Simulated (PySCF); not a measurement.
# Timings for C5H10OSi: CAM-B3LYP and PBE0

C5H10OSi (SMILES COC1C=CC[SiH2]1) has 17 atoms, and is taken here as neutral and with spin multiplicity 1. An NMR calculation at the PBE0/pcSseg-1 level (176 basis functions) finished in 21 s in PySCF, on 1 thread of an Arm Neoverse V2.

Neighbour distances include: Si–C 1.90 to 1.93 Å, C–O 1.39 to 1.41 Å, C–C 1.34 to 1.51 Å, Si–H 1.49 to 1.50 Å. NMR calculations, run with PySCF 2.14.0 (with in-house routines). Settings: pcSseg-1 (176 functions); density fitting. Each run used 1 thread of an Arm Neoverse V2.
- CAM-B3LYP: 27 s; mean C shielding 94.1 ppm, mean H shielding 27.59 ppm, HOMO–LUMO gap 9.62 eV
- PBE0 (continuum solvent, water): 21 s; mean C shielding 96.8 ppm, mean H shielding 27.34 ppm, HOMO–LUMO gap 7.07 eV

No ratio is drawn from the two times, since the runs differ in settings.

Times are wall-clock times, each measured once on a shared host, where other jobs can slow it. The results hold for the settings shown, and need not be converged.
